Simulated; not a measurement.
The cost of calculations on PdBr2

The system is a crystal of composition PdBr2. A run at the HSE06 level (6 atoms, 4×4×2 k mesh) finished in 84 s, on 4 threads of an Arm Neoverse N1. Every run below took under five minutes.

Cell: 6 atoms, space group C2/c, edges of 6.712, 6.712 and 6.520 Å, angles of 100.9°, 100.9° and 34°, 26.80 Å³ per atom. Single points with forces and stress, computed with an electronic-structure code. Settings: no spin polarisation. Hardware for each run: 4 threads of an Arm Neoverse N1.

Method  Basis        k mesh  Gap (eV)  Pressure (GPa)  Largest force (eV/Å)  Wall time  Notes
r²SCAN  PAW, 500 eV  6×6×4   0.82      1.0             0.015                 20 s
HSE06   PAW, 420 eV  4×4×2   1.92      0.9             0.280                 84 s       also fields on a grid

No cost ratio is given, since the runs differ in settings.

The HSE06 run was launched with:
    dft run input.yaml --threads 4 --pin off --max-ram 4608MiB --backend cpu --events-out ev --progress --plain --runs-dir out

Each time is the wall time of a single run on a shared host, where other jobs can slow it. The times of the program are those of a development build of December 2026. Gaps are read on the k mesh, which can miss the band edges. The results hold for the settings shown, and need not be converged.
